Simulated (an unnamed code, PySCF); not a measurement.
# Timings for C2H7GeNSi: r²SCAN, CCSD(T) and more

C2H7GeNSi (SMILES N#C[CH]([SiH3])[GeH3]) has 12 atoms, and is taken here as neutral and with spin multiplicity 1. A run at the CCSD(T)/def2-SVP level (127 basis functions) took 25 s in the unnamed code, on 2 threads of an Intel Xeon at 2.7 GHz.

Neighbour distances include: Ge–C 1.99 Å, Si–C 1.91 Å, C–N 1.16 Å, C–C 1.44 Å. Single points, computed with the unnamed code. Each run used 2 threads of an Intel Xeon at 2.7 GHz.

| Method | Basis | Energy (hartree) | Correlation energy (hartree) | Wall time | Notes |
| --- | --- | --- | --- | --- | --- |
| MP2 | def2-TZVPP (281 functions) | −2499.50732 | −0.90032 | 15 s | 17 frozen orbitals |
| CCSD(T) | def2-SVP (127 functions) | −2498.91666 | −0.82881 | 25 s | 17 frozen orbitals |

No cost ratio is given, since the runs differ in settings.

Another geometry was used too. Neighbour distances include: Ge–C 1.99 Å, Si–C 1.92 Å, C–N 1.15 Å, C–C 1.42 Å. TDDFT calculation with polarisability, computed with PySCF 2.14.0 (with in-house routines). Settings: def2-SVPD (178 functions); density fitting; PBE0 (6 singlets and 2 triplets). Result: lowest singlet excitation 7.04 eV, HOMO–LUMO gap 8.27 eV.

Neighbour distances include: Ge–C 1.99 Å, Si–C 1.92 Å, C–N 1.15 Å, C–C 1.42 Å. Single point, computed with the unnamed code. Settings: def2-SVP (127 functions); no search from other starts. r²SCAN-D4 took 2.2 s on 2 threads of an Intel Xeon at 2.7 GHz. Result: energy −2501.07345 hartree.

The CCSD(T)/def2-SVP run was launched with `dft run input.yaml --threads 2 --pin off --max-ram 4350MiB --events-out events.jsonl --progress --plain --runs-dir runs`.

Each time is the wall time of a single run on a shared host, where other jobs can slow it. The times of the unnamed code are those of a development build of December 2026. Unless noted, its times include a search for a lower state from other starts. Results belong to these settings; their convergence is not shown here.
